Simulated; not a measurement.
Timings for CH5AlSiSn: r²SCAN, CCSD(T) and more

CH5AlSiSn has 9 atoms, and is taken here as neutral and with spin multiplicity 1. A run at the CCSD(T)/def2-SVP level (101 basis functions) took 7.8 s, on 2 threads of an Arm Neoverse V1. Every run below took under ten seconds.

Neighbour distances include: Sn–Si 2.36 Å, Al–Sn 2.87 Å, Al–Si 2.52 Å, Si–C 1.89 Å. Single points, run with an electronic-structure code. Settings: core potential. Each one ran with 2 threads of an Arm Neoverse V1.

Method   Basis                       Energy (hartree)  Correlation energy (hartree)  Wall time  Notes
MP2      def2-TZVPP (235 functions)  −785.66688        −0.70365                      7.8 s      15 frozen orbitals
CCSD(T)  def2-SVP (101 functions)    −785.20743        −0.48049                      7.8 s      15 frozen orbitals

No cost ratio is given, since the runs differ in settings.

Another geometry was used too. Neighbour distances include: Sn–Si 2.37 Å, Al–Sn 2.66 Å, Al–Si 2.60 Å, Si–C 1.91 Å. Single point, run with an electronic-structure code. Settings: def2-SVP (101 functions); no search from other starts; core potential. r²SCAN-D4 took 2.2 s on 2 threads of an Arm Neoverse V1. Result: energy −787.08650 hartree.

The CCSD(T)/def2-SVP run was launched with:
    dft run input.yaml --threads 2 --pin off --max-ram 4350MiB --events-out events.jsonl --progress --plain --runs-dir runs

Times are wall-clock times, each measured once on a shared host, where other jobs can slow it. The program was a development build of December 2026, and later builds may differ in speed. Unless noted, its times include a search for a lower state from other starts. Results belong to these settings; their convergence is not shown here.
